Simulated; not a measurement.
# What PBE and PBE-QIDH cost for C4H9InOS2

C4H9InOS2 has 17 atoms, and is taken here with a charge of −1 and with spin multiplicity 2. A run at the PBE-QIDH/def2-SVP level (177 basis functions) finished in 8.5 s, on 4 threads of an Arm Neoverse V2, building on an earlier run. Every run below took under a minute.

Neighbour distances include: In–S 2.62 to 2.65 Å, In–C 2.15 Å, C–S 1.70 to 1.71 Å, C–O 1.32 to 1.42 Å. Single points, run with an electronic-structure code. Settings: def2-SVP (177 functions); unrestricted; no search from other starts; core potential. Each one ran with 4 threads of an Arm Neoverse V2.

| Method | Energy (hartree) | Wall time | Notes |
| --- | --- | --- | --- |
| PBE-D4 | −1218.55854 | 11 s | started from an earlier run |
| PBE0-D4 | −1218.65194 | 6.5 s |  |
| PBE-QIDH | −1218.05410 | 8.5 s | 19 frozen orbitals; started from an earlier run |

No ratio to PBE-D4 is drawn for PBE0-D4 or PBE-QIDH, because of different settings or a start from an earlier run. The highest filled level lies above zero in at least one run, where the extra charge is then held only by the finite basis.

The PBE-QIDH run was launched with `dft run in.yaml --threads 4 --pin off --events-out ev --progress --plain --max-ram 4787MiB`.

Times are wall-clock times, each measured once on a host shared with other jobs, which makes it rough. The program was a development build of December 2026, and later builds may differ in speed. Results belong to these settings; their convergence is not shown here.
